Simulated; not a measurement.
# What PBE and r²SCAN cost for VPdCl4

The system is a crystal of composition VPdCl4. A run at the r²SCAN level (6 atoms, 6×6×6 k mesh) took 2.3 min, on 1 thread of an Arm Neoverse V1. Every run below took under five minutes.

Cell: 6 atoms, space group P4/mmm, edges of 5.140, 5.140 and 4.778 Å, angles of 90°, 21.04 Å³ per atom. Single points with forces, stress and populations, computed with an electronic-structure code. Settings: a 6×6×6 k mesh; spin-polarised. Hardware for each run: 1 thread of an Arm Neoverse V1.

| Method | Basis | Gap (eV) | Pressure (GPa) | Net moment (μB) | Wall time | Notes |
| --- | --- | --- | --- | --- | --- | --- |
| PBE | PAW, 420 eV | none | 0.0 | 2.51 | 3.3 min | also bands on a path, DOS, Bader charges and fields on a grid |
| r²SCAN | PAW, 500 eV | none | −0.9 | 2.49 | 2.3 min |  |

No ratio is drawn from the two times, since the runs differ in settings.

The r²SCAN run was launched with `dft run input.yaml --threads 1 --pin off --max-ram 2560MiB --backend cpu --events-out ev --progress --plain --runs-dir out`.

Each time is the wall time of a single run on a shared host, where other jobs can slow it. The times of the program are those of a development build of December 2026. With spin, its times can include a search for a lower state. Some runs may not have reached the lowest state. The results hold for the settings shown, and need not be converged.
